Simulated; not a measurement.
# C4H3F2NS: results and run times by method

C4H3F2NS (SMILES Nc1sc(F)cc1F) has 11 atoms, and is taken here as neutral and with spin multiplicity 1. A run at the r²SCAN-D4/def2-SVP level (131 basis functions) needed 1.5 s, on 4 threads of an Arm Neoverse V1.

Neighbour distances include: C–S 1.74 Å, C–F 1.33 to 1.35 Å, C–N 1.38 Å, C–C 1.35 to 1.42 Å. Single points, computed with an electronic-structure code. Each one ran with 4 threads of an Arm Neoverse V1.
- r²SCAN-D4 (def2-SVP, 131 functions; no search from other starts): 1.5 s; energy −806.15997 hartree
- HF (STO-3G, 47 functions): 0.18 s; energy −794.31386 hartree

No ratio is drawn from the two times, since the runs differ in settings.

The r²SCAN-D4/def2-SVP run was launched with `dft run input.yaml --threads 4 --pin off --max-ram 7830MiB --events-out events.jsonl --progress --plain --runs-dir runs`.

Times are wall-clock times, each measured once on a shared host, where other jobs can slow it. The program was a development build of December 2026, and later builds may differ in speed. Unless noted, its times include a search for a lower state from other starts. Results belong to these settings; their convergence is not shown here.
